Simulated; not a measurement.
# CH8Al2Si at 2 levels of theory: results, times and hardware

CH8Al2Si has 12 atoms, and is taken here as neutral and with spin multiplicity 1. A run at the r²SCAN-D4/def2-SVP level (108 basis functions) needed 1.3 s, on 2 threads of an Intel Xeon 6975P-C (Granite Rapids).

Neighbour distances include: Al–Si 2.43 Å, Al–Al 2.68 Å, Si–C 1.93 Å, Al–C 1.99 Å. Single points, run with an electronic-structure code. Each one ran with 2 threads of an Intel Xeon 6975P-C (Granite Rapids).

| Method | Basis | Energy (hartree) | HOMO–LUMO gap (eV) | Wall time | Notes |
| --- | --- | --- | --- | --- | --- |
| r²SCAN-D4 | def2-SVP (108 functions) | −816.87487 | 4.62 | 1.3 s | no search from other starts |
| HF | STO-3G (40 functions) | −805.66363 | – | 0.14 s |  |

No cost ratio is given, since the runs differ in settings.

The r²SCAN-D4/def2-SVP run was launched with `dft run input.yaml --threads 2 --pin off --max-ram 4350MiB --events-out events.jsonl --progress --plain --runs-dir runs`.

Times are wall-clock times, each measured once on a shared host, where other jobs can slow it. The program was a development build of December 2026, and later builds may differ in speed. Unless noted, its times include a search for a lower state from other starts. Results belong to these settings; their convergence is not shown here.
